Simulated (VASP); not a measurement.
# What PBE and r²SCAN cost for Ca

The system is a crystal of composition Ca. A run at the r²SCAN level (8 atoms, 4×4×4 k mesh) finished in 12 min in VASP, with 1 MPI rank on an Intel Xeon Platinum 8259CL (Cascade Lake).

Cell: 8 atoms, space group Pm-3n, edges of 7.058 Å, angles of 90°, 43.95 Å³ per atom. Single points, run with VASP 6.6.1. Settings: plane waves to 520 eV with PAW (Ca_sv); a 4×4×4 k mesh; no spin polarisation. Each one ran with 1 MPI rank on an Intel Xeon Platinum 8259CL (Cascade Lake).
- PBE: 10 min; no gap, pressure −0.6 GPa
- PBEsol (also fields on a grid): 6.2 min; no gap, pressure −1.2 GPa
- r²SCAN (also fields on a grid): 12 min; no gap, pressure −0.2 GPa

No ratio to PBE is drawn for r²SCAN, since the runs differ in settings. The time of r²SCAN includes a first step with PBE, which took 2.7 min.

Each step of the r²SCAN run was launched with `mpirun -np 1 vasp_std > vasp.out`.

Times are wall-clock times, each measured once on a shared host, where other jobs can slow it. The results hold for the settings shown, and need not be converged.
